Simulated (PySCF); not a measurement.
# The cost of calculations on CH7FGe2O

CH7FGe2O (SMILES C[O][GeH]([F])[GeH3]) has 12 atoms, and is taken here as neutral and with spin multiplicity 1. An NMR calculation at the B3LYP/pcSseg-1 level (168 basis functions) took 32 s in PySCF, on 1 thread of an Arm Neoverse N1. Every run below took under a minute.

Neighbour distances include: Ge–Ge 2.43 Å, Ge–F 1.75 Å, Ge–O 1.77 Å, C–O 1.40 Å. NMR calculations, computed with PySCF 2.14.0 (with in-house routines). Settings: pcSseg-1 (168 functions); density fitting. Each run used 1 thread of an Arm Neoverse N1.

| Method | Mean C shielding (ppm) | Mean H shielding (ppm) | HOMO–LUMO gap (eV) | Wall time |
| --- | --- | --- | --- | --- |
| KT3 | 127.4 | 27.33 | 5.72 | 43 s |
| PBE | 123.5 | 27.01 | 5.59 | 43 s |
| B3LYP | 123.7 | 27.32 | 7.43 | 32 s |
| LC-ωPBE | 134.7 | 27.35 | 12.68 | 57 s |
| PBE0 | 129.7 | 27.21 | 7.86 | 33 s |

At the same numerical settings on the same kind of machine, PBE0 took about 0.77 times as long as PBE. A ratio under one can come from fewer iterations or a quieter host. No ratio to PBE is drawn for LC-ωPBE, because of possibly different loads on the hosts.

Each time is the wall time of a single run on a host shared with other jobs, which makes it rough. The results hold for the settings shown, and need not be converged.
